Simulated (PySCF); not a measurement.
# Timings for C5H5S: M06-2X and PBE0

C5H5S has 11 atoms, and is taken here as neutral and with spin multiplicity 2. A run at the PBE0-D3(BJ)/ma-def2-TZVP level (246 basis functions) needed 26 s in PySCF, on 1 thread of an Intel Xeon at 2.8 GHz. Every run below took under five minutes.

Neighbour distances: C–S 1.69 Å, C–C 1.38 to 1.40 Å, C–H 1.09 to 1.10 Å. Single points, run with PySCF 2.14.0 (with in-house routines). Settings: ma-def2-TZVP (246 functions); unrestricted; density fitting. Each run used 1 thread of an Intel Xeon at 2.8 GHz.

| Method | Energy (hartree) | Dipole (D) | Wall time |
| --- | --- | --- | --- |
| M06-2X | −591.64975 | 0.49 | 59 s |
| PBE0-D3(BJ) | −591.39573 | 0.60 | 26 s |

No ratio is drawn from the two times, since the runs differ in settings.

Times are wall-clock times, each measured once on a host shared with other jobs, which makes it rough. Results belong to these settings; their convergence is not shown here.
